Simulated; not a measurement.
What PBE and r²SCAN cost for TiS2

The system is a crystal of composition TiS2. A run at the r²SCAN level (6 atoms, 8×8×8 k mesh) needed 21 s, on 2 threads of an Arm Neoverse V1. Every run below took under a minute.

Cell: 6 atoms, space group I4_1/amd, edges of 6.191 Å, angles of 134.1°, 134.1° and 66.9°, 20.05 Å³ per atom. Single points with forces, stress and bands on a path, run with an electronic-structure code. Settings: an 8×8×8 k mesh; no spin polarisation. Each one ran with 2 threads of an Arm Neoverse V1.

Method  Basis        Gap (eV)  Pressure (GPa)  Largest force (eV/Å)  Wall time
PBE     PAW, 420 eV  none      0.9             0.079                 8.1 s
r²SCAN  PAW, 500 eV  none      0.0             0.008                 21 s

No cost ratio is given, since the runs differ in settings.

The r²SCAN run was launched with:
    dft run input.yaml --threads 2 --pin off --max-ram 3686MiB --backend cpu --events-out ev --progress --plain --runs-dir out

Times are wall-clock times, each measured once on a shared host, where other jobs can slow it. The times of the program are those of a development build of December 2026. The results hold for the settings shown, and need not be converged.
